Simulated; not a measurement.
# The cost of calculations on C4H11BCl3N

C4H11BCl3N has 20 atoms, and is taken here with a charge of +1 and with spin multiplicity 2. A run at the PBE0-D4/def2-TZVP level (363 basis functions) finished in 20 s, on one NVIDIA H100 GPU and 2 threads of an AMD EPYC 7R13 (Zen 3). Every run below took under a minute.

Neighbour distances include: B–Cl 1.84 to 1.86 Å, C–N 1.53 Å, B–N 1.65 Å, C–C 1.53 to 1.54 Å. Single points, run with an electronic-structure code. Settings: def2-TZVP (363 functions); unrestricted; no search from other starts. Each one ran with one NVIDIA H100 GPU and 2 threads of an AMD EPYC 7R13 (Zen 3).
- PBE-D4 (started from an earlier run): 11 s; energy −1618.32168 hartree
- revPBE-D4 (started from an earlier run): 11 s; energy −1618.92658 hartree
- PBE0-D4: 20 s; energy −1618.45273 hartree

No ratio to PBE-D4 is drawn for PBE0-D4, since the runs differ in settings.

The PBE0-D4 run was launched with `dft run in.yaml --threads 2 --pin off --events-out ev --progress --plain --max-ram 22528MiB --backend cuda --devices 0, --max-vram 18GiB`.

Each time is the wall time of a single run on a host shared with other jobs, which makes it rough. Other jobs may have used the GPU too. The times of the program are those of a development build of December 2026. The results hold for the settings shown, and need not be converged.
